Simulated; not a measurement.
What PBE and CCSD(T) cost for Si4H8O4

Si4H8O4 has 16 atoms, and is taken here as neutral and with spin multiplicity 1. A run at the CCSD(T)/def2-SVP level (168 basis functions) took 56 s, on 4 threads of an Arm Neoverse V1, building on an earlier run.

Neighbour distances: Si–O 1.65 Å, Si–H 1.49 Å. Single points, run with an electronic-structure code. Settings: no search from other starts. Hardware for each run: 4 threads of an Arm Neoverse V1.

Method     Basis                      Energy (hartree)  Correlation energy (hartree)  HOMO–LUMO gap (eV)  Wall time  Notes
PBE-D4     def2-TZVP (320 functions)  −1463.32113       –                             6.51                4.6 s      started from an earlier run
r²SCAN-D4  def2-TZVP (320 functions)  −1464.00642       –                             7.30                10 s       started from an earlier run
HF         6-31G (104 functions)      −1459.81838       –                             15.70               0.80 s
B3LYP-D4   6-31G (104 functions)      −1463.75473       –                             8.41                2.3 s
LC-ωPBE    def2-TZVP (320 functions)  −1463.70337       –                             13.73               7.0 s      started from an earlier run
PBE0-D4    def2-TZVP (320 functions)  −1463.44347       –                             8.80                9.5 s      started from an earlier run
B2PLYP     def2-TZVP (320 functions)  −1463.58043       –                             –                   16 s       24 frozen orbitals; started from an earlier run
MP2        def2-TZVP (320 functions)  −1461.82987       −1.36784                      –                   10 s       24 frozen orbitals; started from an earlier run
RPA@PBE    def2-TZVP (320 functions)  −1462.56987       −2.22765                      –                   15 s       24 frozen orbitals; started from an earlier run
CCSD(T)    def2-SVP (168 functions)   −1460.81766       −1.18188                      –                   56 s       24 frozen orbitals; started from an earlier run

No ratio to PBE-D4/def2-TZVP is drawn for the higher levels, because of different settings or a start from an earlier run.

The CCSD(T)/def2-SVP run was launched with:
    dft run in.yaml --threads 4 --pin off --events-out ev --progress --plain --max-ram 4787MiB

Times are wall-clock times, each measured once on a shared host, where other jobs can slow it. The times of the program are those of a development build of December 2026. Results belong to these settings; their convergence is not shown here.
